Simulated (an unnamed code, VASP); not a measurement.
# What r²SCAN cost for NaTaCl6

The system is a crystal of composition NaTaCl6. A relaxation of cell and atoms at the r²SCAN+rVV10 level (8 atoms, 4×4×4 k mesh) took 44 s in the unnamed code, on 4 threads of an Arm Neoverse V1.

Starting cell: 8 atoms, space group R-3, edges of 6.951 Å, angles of 55.1°, 26.32 Å³ per atom. Relaxation of cell and atoms, run with the unnamed code. Settings: plane waves to 500 eV with PAW; a 4×4×4 k mesh; no spin polarisation. r²SCAN+rVV10 took 44 s on 4 threads of an Arm Neoverse V1. Result: relaxed volume 25.18 Å³/atom, gap 3.14 eV.

The cell is the same as at the start above. Single point with forces, stress and fields on a grid, run with VASP 6.6.1. Settings: plane waves to 500 eV with PAW (Cl, Na_pv, Ta_pv); a 4×4×4 k mesh; no spin polarisation; PBEsol. Result: gap 2.83 eV, pressure 0.0 GPa, largest force 0.006 eV/Å.

The r²SCAN+rVV10 run was launched with `dft run input.yaml --threads 4 --pin off --max-ram 4608MiB --backend cpu --events-out ev --progress --plain --runs-dir out`.

Each time is the wall time of a single run on a shared host, where other jobs can slow it. The unnamed code was a development build of December 2026, and later builds may differ in speed. Gaps are read on the k mesh, which can miss the band edges. The results hold for the settings shown, and need not be converged.
